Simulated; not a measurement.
# The cost of calculations on C4HFN2S

C4HFN2S (SMILES N#Cc1ncsc1F) has 9 atoms, and is taken here as neutral and with spin multiplicity 1. A run at the CCSD(T)/def2-SVP level (121 basis functions) needed 28 s, on 2 threads of an Intel Xeon at 2.7 GHz. Every run below took under a minute.

Neighbour distances include: C–S 1.73 to 1.76 Å, C–F 1.31 Å, C–N 1.16 to 1.37 Å, C–C 1.38 to 1.42 Å. Single points, computed with an electronic-structure code. Each one ran with 2 threads of an Intel Xeon at 2.7 GHz.
- MP2 (def2-TZVPP, 273 functions; 12 frozen orbitals): 15 s; energy −759.42952 hartree, correlation energy −1.41118 hartree
- CCSD(T) (def2-SVP, 121 functions; 12 frozen orbitals): 28 s; energy −758.65569 hartree, correlation energy −1.20446 hartree

No ratio is drawn from the two times, since the runs differ in settings.

Another geometry was used too. Neighbour distances include: C–S 1.72 to 1.75 Å, C–F 1.32 Å, C–N 1.14 to 1.36 Å, C–C 1.38 to 1.41 Å. Single point, computed with an electronic-structure code. Settings: def2-SVP (121 functions); no search from other starts. r²SCAN-D4 took 2.4 s on 2 threads of an Intel Xeon at 2.7 GHz. Result: energy −759.90472 hartree.

The CCSD(T)/def2-SVP run was launched with `dft run input.yaml --threads 2 --pin off --max-ram 4350MiB --events-out events.jsonl --progress --plain --runs-dir runs`.

Times are wall-clock times, each measured once on a shared host, where other jobs can slow it. The program was a development build of December 2026, and later builds may differ in speed. Unless noted, its times include a search for a lower state from other starts. Results belong to these settings; their convergence is not shown here.
